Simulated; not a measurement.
# Timings for C2H2K: r²SCAN, CCSD(T) and more

C2H2K (SMILES C=[C][K]) has 5 atoms, and is taken here as neutral and with spin multiplicity 2. A run at the CCSD(T)/def2-TZVP level (107 basis functions) took 35 s, on 1 thread of an Arm Neoverse V1. Every run below took under a minute.

Neighbour distances: K–C 2.52 Å, C–C 1.33 Å, C–H 1.10 Å. Single points, run with an electronic-structure code. Settings: unrestricted. Each one ran with 1 thread of an Arm Neoverse V1.
- PBE0 (def2-TZVPD, 128 functions; also forces): 7.8 s; energy −676.98411 hartree, dipole 8.91 D
- CCSD(T) (def2-TZVP, 107 functions; 7 frozen orbitals): 35 s; energy −676.48967 hartree, correlation energy −0.50469 hartree

No cost ratio is given, since the runs differ in settings.

Another geometry was used too. Neighbour distances: K–C 2.66 Å, C–C 1.30 Å, C–H 1.09 Å. Single point, run with an electronic-structure code. Settings: def2-SVP (62 functions); unrestricted; no search from other starts. r²SCAN-D4 took 4.2 s on 1 thread of an Arm Neoverse V1. Result: energy −676.99855 hartree.

The CCSD(T)/def2-TZVP run was launched with `dft run input.yaml --threads 1 --pin off --max-ram 2610MiB --events-out events.jsonl --progress --plain --runs-dir runs`.

Times are wall-clock times, each measured once on a shared host, where other jobs can slow it. The times of the program are those of a development build of December 2026. Unless noted, its times include a search for a lower state from other starts. Results belong to these settings; their convergence is not shown here.
